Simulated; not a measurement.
# Timings for CH4OSi2: PBE, CCSD(T) and more

CH4OSi2 (SMILES C=[Si]=[SiH]O) has 8 atoms, and is taken here as neutral and with spin multiplicity 1. A run at the CCSD(T)/def2-TZVPP level (202 basis functions) took 69 s, on 2 threads of an Arm Neoverse V1.

Neighbour distances include: Si–Si 2.29 Å, Si–O 1.64 Å, Si–C 1.73 Å, Si–H 1.49 Å. Single points, computed with an electronic-structure code. Settings: def2-TZVPP (202 functions). Hardware for each run: 2 threads of an Arm Neoverse V1.
- PBE-D4: 2.4 s; energy −694.30971 hartree
- r²SCAN-D4: 5.5 s; energy −694.61418 hartree
- B3LYP-D4: 3.1 s; energy −694.78272 hartree
- PBE0-D4: 3.4 s; energy −694.35582 hartree, HOMO–LUMO gap 3.53 eV
- ωB97M-V: 12 s; energy −694.63760 hartree
- CCSD(T) (12 frozen orbitals): 69 s; energy −693.61755 hartree, correlation energy −0.70691 hartree

With matching settings and hardware, r²SCAN-D4 took about 2.3 times as long as PBE-D4, ωB97M-V about 4.9 times and CCSD(T) about 29 times.

The CCSD(T) run was launched with `dft run in.yaml --threads 2 --pin off --events-out ev --progress --plain --max-ram 4352MiB`.

Each time is the wall time of a single run on a host shared with other jobs, which makes it rough. The program was a development build of December 2026, and later builds may differ in speed. Unless noted, its times include a search for a lower state from other starts. Results belong to these settings; their convergence is not shown here.
